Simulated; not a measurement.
# Ta18N18F: results and run times by method

The system is a supercell of composition Ta18N18F. A run at the r²SCAN level (37 atoms, 2×2×3 k mesh) finished in 11 s, on 8 threads of an Intel Xeon 6975P-C (Granite Rapids).

Cell: 37 atoms, edges of 8.969, 8.969 and 5.792 Å, angles of 90°, 90° and 120°, 10.91 Å³ per atom. Single points with forces, run with an electronic-structure code. Settings: no spin polarisation. Each one ran with 8 threads of an Intel Xeon 6975P-C (Granite Rapids).

| Method | Basis | k mesh | Gap (eV) | Largest force (eV/Å) | Wall time |
| --- | --- | --- | --- | --- | --- |
| LDA | PAW (an earlier set), 420 eV | 2×2×3 | none | 0.116 | 6.3 s |
| PBEsol | PAW (an earlier set), 420 eV | 3×3×4 | none | 0.152 | 15 s |
| r²SCAN | PAW (an earlier set), 500 eV | 2×2×3 | none | 0.084 | 11 s |

No ratio to LDA is drawn for r²SCAN, since the runs differ in settings.

The r²SCAN run was launched with `dft run input.yaml --threads 8 --pin off --max-ram 18841MiB --backend cpu --events-out ev --progress --plain --runs-dir out`.

Each time is the wall time of a single run on a shared host, where other jobs can slow it. The times of the program are those of a development build of December 2026. Results belong to these settings; their convergence is not shown here.
